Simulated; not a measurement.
# How long does CCSD(T) take for CHCuFSi?

CHCuFSi (SMILES F[Si+]1[CH+][Cu-]1) has 5 atoms, and is taken here with a charge of +1 and with spin multiplicity 1. A run at the CCSD(T)/def2-TZVP level (150 basis functions) took 94 s, on 1 thread of an Arm Neoverse V2. Every run below took under five minutes.

Neighbour distances include: Cu–Si 2.29 Å, Cu–C 1.81 Å, Si–F 1.58 Å, Si–C 1.75 Å. Single points, computed with an electronic-structure code. Each run used 1 thread of an Arm Neoverse V2.

| Method | Basis | Energy (hartree) | Correlation energy (hartree) | HOMO–LUMO gap (eV) | Wall time | Notes |
| --- | --- | --- | --- | --- | --- | --- |
| PBE0 | def2-TZVPD (177 functions) | −2067.79355 | – | 3.79 | 8.4 s | also forces |
| CCSD(T) | def2-TZVP (150 functions) | −2066.64199 | −1.15710 | – | 94 s | 12 frozen orbitals |

No cost ratio is given, since the runs differ in settings.

The CCSD(T)/def2-TZVP run was launched with `dft run input.yaml --threads 1 --pin off --max-ram 2610MiB --events-out events.jsonl --progress --plain --runs-dir runs`.

Times are wall-clock times, each measured once on a host shared with other jobs, which makes it rough. The times of the program are those of a development build of December 2026. Unless noted, its times include a search for a lower state from other starts. Results belong to these settings; their convergence is not shown here.
